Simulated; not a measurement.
# Timings for CeSe: PBE and r²SCAN

The system is a crystal of composition CeSe. A run at the r²SCAN level (2 atoms, 6×6×5 k mesh) took 4.6 min, on 2 threads of an Arm Neoverse N1.

Cell: 2 atoms, space group P-6m2, edges of 3.982, 3.982 and 3.886 Å, angles of 90°, 90° and 120°, 26.67 Å³ per atom. Single points with forces, stress and populations, run with an electronic-structure code. Settings: a 6×6×5 k mesh; spin-polarised.

| Method | Basis | Gap (eV) | Pressure (GPa) | Net moment (μB) | Wall time | Hardware | Notes |
| --- | --- | --- | --- | --- | --- | --- | --- |
| PBE+U | PAW, 420 eV | none | 4.2 | 1.80 | 9.8 s | 2 threads, Arm Neoverse V2 | U = 4 eV on Ce |
| r²SCAN | PAW, 500 eV | none | 4.2 | 1.83 | 4.6 min | 2 threads, Arm Neoverse N1 | also fields on a grid |

No ratio is drawn from the two times, since the runs differ in hardware and settings.

The r²SCAN run was launched with `dft run input.yaml --threads 2 --pin off --max-ram 3072MiB --backend cpu --events-out ev --progress --plain --runs-dir out`.

Each time is the wall time of a single run on a shared host, where other jobs can slow it. The program was a development build of December 2026, and later builds may differ in speed. With spin, its times can include a search for a lower state. Some runs may not have reached the lowest state. The results hold for the settings shown, and need not be converged.
